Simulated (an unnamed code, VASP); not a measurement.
# What PBE and r²SCAN cost for YNi2Al3

The system is a crystal of composition YNi2Al3. A run at the r²SCAN level (6 atoms, 6×6×6 k mesh) finished in 12 min in VASP, with 1 MPI rank on an Intel Xeon.

Starting cell: 18 atoms, space group P6/mmm, edges of 8.979, 8.979 and 4.037 Å, angles of 90°, 90° and 120°, 15.66 Å³ per atom. Relaxation of cell and atoms, computed with the unnamed code. Settings: plane waves to 420 eV with PAW; a 6×6×8 k mesh; no spin polarisation; PBE. Result: relaxed volume 15.99 Å³/atom, no gap.

Another cell: 6 atoms, space group P6/mmm, edges of 5.292, 5.292 and 4.107 Å, angles of 90°, 90° and 120°, 16.60 Å³ per atom. Single point with forces and stress, run with VASP 6.6.1. Settings: plane waves to 660 eV with PAW (Al, Ni, Y_sv); a 6×6×6 k mesh; no spin polarisation. r²SCAN took 12 min with 1 MPI rank on an Intel Xeon. Result: no gap, pressure −6.5 GPa.

The time of r²SCAN includes a first step with PBE, which took 3.6 min.

Each step of the r²SCAN run was launched with `mpirun -np 1 vasp_std > vasp.out`.

Each time is the wall time of a single run on a host shared with other jobs, which makes it rough. Results belong to these settings; their convergence is not shown here.
